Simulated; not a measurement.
# The cost of calculations on Si127S

The system is a supercell of composition Si127S with a charge of +3 per cell. A run at the r²SCAN level (128 atoms, 1×1×1 shifted k mesh) needed 31 s, on one NVIDIA GB300 GPU and 8 threads of an Arm Neoverse V2. Every run below took under a minute.

Cell: 128 atoms, edges of 15.366 Å, angles of 60°, 20.04 Å³ per atom. Single point with forces, populations and analysis of states, run with an electronic-structure code. Settings: plane waves to 500 eV with PAW; a 1×1×1 shifted k mesh; spin-polarised; symmetry off. r²SCAN took 31 s on one NVIDIA GB300 GPU and 8 threads of an Arm Neoverse V2. Result: no gap, largest force 0.045 eV/Å, net moment 0.20 μB.

Starting cell: 128 atoms, edges of 15.366 Å, angles of 60°, 20.04 Å³ per atom. Its atoms' positions may differ from those above. Relaxation of the atoms, computed with an electronic-structure code. Further output: populations. Settings: plane waves to 420 eV with PAW; a 1×1×1 shifted k mesh; spin-polarised; symmetry off. PBEsol took 28 s on one NVIDIA GB300 GPU and 8 threads of an Arm Neoverse V2. Result: no gap.

The r²SCAN run was launched with `dft run in.yaml --threads 8 --pin off --max-ram 118750MiB --runs-dir r --events-out ev --progress --plain --backend cuda --devices 0,`.

Times are wall-clock times, each measured once on a host shared with other jobs, which makes it rough. Other jobs may have used the GPU too. The program was a development build of December 2026, and later builds may differ in speed. With spin, its times can include a search for a lower state. The 1×1×1 mesh is coarse, and a denser one would cost more. Some runs may not have reached the lowest state. Results belong to these settings; their convergence is not shown here.
